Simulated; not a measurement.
# The cost of calculations on C2H3FGe2

C2H3FGe2 has 8 atoms, and is taken here as neutral and with spin multiplicity 1. A run at the r²SCAN-D4/def2-SVP level (121 basis functions) needed 9.0 s, on 2 threads of an AMD EPYC (Zen 3).

Neighbour distances include: Ge–F 1.83 Å, Ge–C 1.97 to 2.01 Å, C–C 1.34 Å, Ge–H 1.62 Å. Single points, run with an electronic-structure code. Each one ran with 2 threads of an AMD EPYC (Zen 3).

| Method | Basis | Energy (hartree) | Wall time | Notes |
| --- | --- | --- | --- | --- |
| r²SCAN-D4 | def2-SVP (121 functions) | −4331.05079 | 9.0 s | no search from other starts |
| HF | STO-3G (54 functions) | −4277.95960 | 2.4 s |  |

No cost ratio is given, since the runs differ in settings.

The r²SCAN-D4/def2-SVP run was launched with `dft run input.yaml --threads 2 --pin off --max-ram 4350MiB --events-out events.jsonl --progress --plain --runs-dir runs`.

Times are wall-clock times, each measured once on a host shared with other jobs, which makes it rough. The times of the program are those of a development build of December 2026. Unless noted, its times include a search for a lower state from other starts. The results hold for the settings shown, and need not be converged.
